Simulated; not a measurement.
# The cost of calculations on RuAsTe

The system is a crystal of composition RuAsTe. A relaxation of cell and atoms at the r²SCAN+rVV10 level (6 atoms, 6×6×6 k mesh) needed 2.4 min, on 2 threads of an Intel Xeon Platinum 8259CL (Cascade Lake). Every run below took under ten minutes.

Starting cell: 6 atoms, space group R-3m, edges of 7.254 Å, angles of 35.2°, 18.92 Å³ per atom. Relaxation of cell and atoms, run with an electronic-structure code. Settings: plane waves to 500 eV with PAW; a 6×6×6 k mesh; no spin polarisation. r²SCAN+rVV10 took 2.4 min on 2 threads of an Intel Xeon Platinum 8259CL (Cascade Lake). Result: relaxed volume 19.38 Å³/atom, no gap.

Starting cell: 6 atoms, space group P1, edges of 7.289, 7.223 and 7.224 Å, angles of 36°, 35.5° and 35.8°, 19.36 Å³ per atom. Relaxation of cell and atoms, computed with an electronic-structure code. Settings: plane waves to 420 eV with PAW; a 6×6×6 k mesh; no spin polarisation. PBEsol took 5.8 min on 2 threads of an Intel Xeon Platinum 8259CL (Cascade Lake). Result: relaxed volume 19.34 Å³/atom, no gap.

The r²SCAN+rVV10 run was launched with `dft run input.yaml --threads 2 --pin off --max-ram 2211MiB --backend cpu --events-out ev --progress --plain --runs-dir out`.

Each time is the wall time of a single run on a shared host, where other jobs can slow it. The times of the program are those of a development build of December 2026. The results hold for the settings shown, and need not be converged.
